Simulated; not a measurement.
# Timings for C3HFNa: r²SCAN, CCSD(T) and more

C3HFNa (SMILES [CH+]=C=[C](F)[Na]) has 6 atoms, and is taken here with a charge of +1 and with spin multiplicity 1. A run at the CCSD(T)/def2-TZVP level (162 basis functions) needed 48 s, on 2 threads of an Arm Neoverse V1. Every run below took under a minute.

Neighbour distances: Na–C 2.53 Å, C–F 1.31 Å, C–C 1.22 to 1.37 Å, C–H 1.06 Å. Single points, run with an electronic-structure code. Each run used 2 threads of an Arm Neoverse V1.

| Method | Basis | Energy (hartree) | Wall time | Notes |
| --- | --- | --- | --- | --- |
| r²SCAN-D4 | def2-SVP (76 functions) | −376.32654 | 1.2 s | no search from other starts |
| HF | STO-3G (30 functions) | −370.44231 | 0.14 s |  |

No ratio is drawn from the two times, since the runs differ in settings.

Another geometry was used too. Neighbour distances: Na–C 2.49 Å, C–F 1.31 Å, C–C 1.23 to 1.40 Å, C–H 1.08 Å. Single point, run with an electronic-structure code. Settings: def2-TZVP (162 functions). CCSD(T) (5 frozen orbitals) took 48 s on 2 threads of an Arm Neoverse V1. Result: energy −376.12555 hartree, correlation energy −0.89094 hartree.

The CCSD(T)/def2-TZVP run was launched with `dft run input.yaml --threads 2 --pin off --max-ram 4350MiB --events-out events.jsonl --progress --plain --runs-dir runs`.

Each time is the wall time of a single run on a shared host, where other jobs can slow it. The program was a development build of December 2026, and later builds may differ in speed. Unless noted, its times include a search for a lower state from other starts. The results hold for the settings shown, and need not be converged.
